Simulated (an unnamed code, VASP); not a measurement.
# Au2SnO3 at 2 levels of theory: results, times and hardware

The system is a crystal of composition Au2SnO3. A relaxation of cell and atoms at the r²SCAN+rVV10 level (6 atoms, 6×6×8 k mesh) finished in 29 min in VASP, with 1 MPI rank on an AMD EPYC (Zen 5).

Starting cell: 6 atoms, space group P6/mmm, edges of 5.526, 5.526 and 3.176 Å, angles of 90°, 90° and 120°, 14.00 Å³ per atom. Relaxation of cell and atoms, run with VASP 6.6.1. Settings: plane waves to 660 eV with PAW (Au, O, Sn_d); a 6×6×8 k mesh; no spin polarisation. r²SCAN+rVV10 took 29 min with 1 MPI rank on an AMD EPYC (Zen 5). Result: relaxed volume 14.15 Å³/atom, no gap.

The time of r²SCAN+rVV10 includes a first relaxation with PBE, which took 7.8 min.

Starting cell: 6 atoms, space group P6/mmm, edges of 5.899, 5.899 and 3.255 Å, angles of 90°, 90° and 120°, 16.35 Å³ per atom. Relaxation of cell and atoms, computed with the unnamed code. Settings: plane waves to 420 eV with PAW; a 6×6×6 k mesh; no spin polarisation; PBEsol. Result: relaxed volume 14.00 Å³/atom, no gap.

Each step of the r²SCAN+rVV10 run was launched with `mpirun -np 1 vasp_std > vasp.out`.

Each time is the wall time of a single run on a shared host, where other jobs can slow it. The results hold for the settings shown, and need not be converged.
